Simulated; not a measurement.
# C2H4FNSi at 11 levels of theory: results, times and hardware

C2H4FNSi has 9 atoms, and is taken here as neutral and with spin multiplicity 1. A run at the CCSD(T)/def2-TZVPP level (222 basis functions) needed 2.3 min, on 2 threads of an Arm Neoverse V1. Every run below took under five minutes.

Neighbour distances include: Si–N 1.79 Å, Si–C 1.83 to 2.17 Å, C–F 1.32 Å, C–N 1.39 Å. Single points, computed with an electronic-structure code. Hardware for each run: 2 threads of an Arm Neoverse V1.

| Method | Basis | Energy (hartree) | Correlation energy (hartree) | HOMO–LUMO gap (eV) | Dipole (D) | Wall time | Notes |
| --- | --- | --- | --- | --- | --- | --- | --- |
| LDA | def2-TZVPP (222 functions) | −519.83470 | – | 4.50 | – | 1.7 s |  |
| revPBE-D4 | def2-TZVPP (222 functions) | −522.67562 | – | 4.59 | – | 2.9 s |  |
| B97M-V | def2-TZVPP (222 functions) | −522.67090 | – | 5.05 | – | 13 s |  |
| r²SCAN-D4 | def2-TZVPP (222 functions) | −522.64505 | – | 5.17 | 1.34 | 7.0 s | also forces |
| HSE06-D4 | def2-TZVPP (222 functions) | −522.40083 | – | 5.80 | – | 4.1 s |  |
| PBE0-D4 | def2-TZVPP (222 functions) | −522.41875 | – | 6.58 | – | 3.7 s |  |
| r²SCANh-D4 | def2-TZVPP (222 functions) | −522.63071 | – | 5.90 | – | 6.5 s |  |
| PBE-QIDH | def2-TZVPP (222 functions) | −522.29316 | – | – | – | 7.5 s | 9 frozen orbitals |
| MP2 | def2-QZVPP (418 functions) | −521.93342 | −0.95023 | – | – | 26 s | 9 frozen orbitals |
| RPA@PBE | def2-TZVPP (222 functions) | −522.30930 | −1.40840 | – | – | 7.0 s | 9 frozen orbitals |
| CCSD(T) | def2-TZVPP (222 functions) | −521.91014 | −0.94643 | – | – | 2.3 min | 9 frozen orbitals |

With matching settings and hardware, PBE-QIDH/def2-TZVPP took about 4.4 times as long as LDA/def2-TZVPP, RPA@PBE/def2-TZVPP about 4.1 times and CCSD(T)/def2-TZVPP about 79 times. No ratio to LDA/def2-TZVPP is drawn for r²SCAN-D4/def2-TZVPP or MP2/def2-QZVPP, since the runs differ in settings.

The CCSD(T)/def2-TZVPP run was launched with `dft run in.yaml --threads 2 --pin off --events-out ev --progress --plain --max-ram 4352MiB`.

Each time is the wall time of a single run on a shared host, where other jobs can slow it. The program was a development build of December 2026, and later builds may differ in speed. Unless noted, its times include a search for a lower state from other starts. The results hold for the settings shown, and need not be converged.
